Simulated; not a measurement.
# What PBE and B3LYP cost for WH2Cl2F2

WH2Cl2F2 has 7 atoms, and is taken here as neutral and with spin multiplicity 1. A geometry optimisation at the B3LYP/def2-SVP level (106 basis functions) needed 27 s, on 2 threads of an AMD EPYC 7B13 (Zen 3). Every run below took under a minute.

Neighbour distances at the start: W–Cl 2.39 Å, W–F 1.85 Å, W–H 1.72 Å. Geometry optimisations, computed with an electronic-structure code. Settings: def2-SVP (106 functions); core potential.
- BLYP-D4: 26 s on 2 threads of an AMD EPYC 7R43 (Zen 3); energy −1188.05805 hartree, dipole 1.00 D
- PBE: 26 s on 2 threads of an Arm Neoverse V1; energy −1187.55604 hartree, dipole 0.92 D
- B3LYP: 27 s on 2 threads of an AMD EPYC 7B13 (Zen 3); energy −1188.11408 hartree, dipole 0.99 D

No ratio to PBE is drawn for B3LYP, since the runs differ in hardware.

The B3LYP run was launched with `dft run input.yaml --threads 2 --pin off --max-ram 3072MiB --backend cpu --events-out ev --progress --plain --runs-dir out`.

Each time is the wall time of a single run on a host shared with other jobs, which makes it rough. The times of the program are those of a development build of December 2026. Unless noted, its times include a search for a lower state from other starts. Results belong to these settings; their convergence is not shown here.
